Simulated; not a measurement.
# What PBE and CCSD(T) cost for CTa

CTa has 2 atoms, and is taken here with a charge of +1 and with spin multiplicity 7, which need not be its ground state. A run at the CCSD(T)/def2-QZVPP level (138 basis functions) finished in 12 s, on one NVIDIA H100 GPU and 2 threads of an AMD EPYC 7R13 (Zen 3).

Neighbour distances: Ta–C 1.98 Å. Single points, run with an electronic-structure code. Settings: core potential.

| Method | Basis | Energy (hartree) | Correlation energy (hartree) | Wall time | Hardware | Notes |
| --- | --- | --- | --- | --- | --- | --- |
| LDA | def2-SVP (46 functions) | −93.98400 | – | 6.5 s | 1 thread, Intel Xeon at 2.5 GHz | unrestricted |
| PBE | def2-SVP (46 functions) | −94.46698 | – | 15 s | 1 thread, Intel Xeon at 2.5 GHz | unrestricted |
| r²SCAN | def2-SVP (46 functions) | −94.50723 | – | 33 s | 1 thread, Intel Xeon at 2.5 GHz | unrestricted |
| HF | def2-SVP (46 functions) | −93.77848 | – | 7.0 s | 1 thread, Intel Xeon at 2.5 GHz | unrestricted |
| B3LYP | def2-SVP (46 functions) | −94.50255 | – | 6.0 s | 1 thread, Intel Xeon at 2.5 GHz | unrestricted |
| PBE0 | def2-SVP (46 functions) | −94.43414 | – | 6.0 s | 1 thread, Intel Xeon at 2.5 GHz | unrestricted |
| ωB97M-V | def2-SVP (46 functions) | −94.38697 | – | 32 s | 1 thread, Intel Xeon at 2.5 GHz | unrestricted |
| B2PLYP | def2-SVP (46 functions) | −94.25668 | – | 16 s | 1 thread, Intel Xeon at 2.5 GHz | 5 frozen orbitals; unrestricted |
| MP2 | def2-SVP (46 functions) | −93.87809 | −0.10393 | 27 s | 1 thread, Intel Xeon at 2.5 GHz | 5 frozen orbitals; restricted open-shell |
| RPA@PBE | def2-SVP (46 functions) | −94.00120 | −0.24804 | 21 s | 1 thread, Intel Xeon at 2.5 GHz | 5 frozen orbitals; unrestricted |
| SC-NEVPT2(6,9) | def2-SVP (46 functions) | −93.88153 | – | 17 s | 1 thread, Intel Xeon at 2.5 GHz | frozen core; restricted open-shell; also forces |
| BCCD | def2-SVP (46 functions) | −93.90263 | −0.12415 | 32 s | 1 thread, Intel Xeon at 2.5 GHz | 5 frozen orbitals; unrestricted |
| CCSD(T) | def2-SVP (46 functions) | −93.90867 | −0.13019 | 33 s | 1 thread, Intel Xeon at 2.5 GHz | 5 frozen orbitals; unrestricted |
| CCSD(T) | def2-QZVPP (138 functions) | −94.00904 | −0.16902 | 12 s | 1 × NVIDIA H100 + 2 threads, AMD EPYC 7R13 (Zen 3) | 5 frozen orbitals; unrestricted |
| CCSDT | def2-SVP (46 functions) | −93.90980 | −0.13132 | 51 s | 1 thread, Intel Xeon at 2.5 GHz | 5 frozen orbitals; unrestricted |
| CCSDT(Q) | def2-SVP (46 functions) | −93.91006 | −0.13158 | 68 s | 1 thread, Intel Xeon at 2.5 GHz | 5 frozen orbitals; unrestricted |

No ratio to PBE/def2-SVP is drawn for the higher levels, because of different hardware or settings or searches for a lower state. CCSDT(Q)/def2-SVP lies 1.39 millihartree below CCSD(T)/def2-SVP. A busy host probably lengthened several of these runs.

The CCSD(T)/def2-QZVPP run was launched with `dft run in.yaml --threads 2 --pin off --events-out ev --progress --plain --max-ram 24576MiB --backend cuda --devices 0, --max-vram 18GiB`.

Times are wall-clock times, each measured once on a shared host, where other jobs can slow it. Other jobs may have used the GPU too. The times of the program are those of a development build of December 2026. Unless noted, its times include a search for a lower state from other starts. Results belong to these settings; their convergence is not shown here.
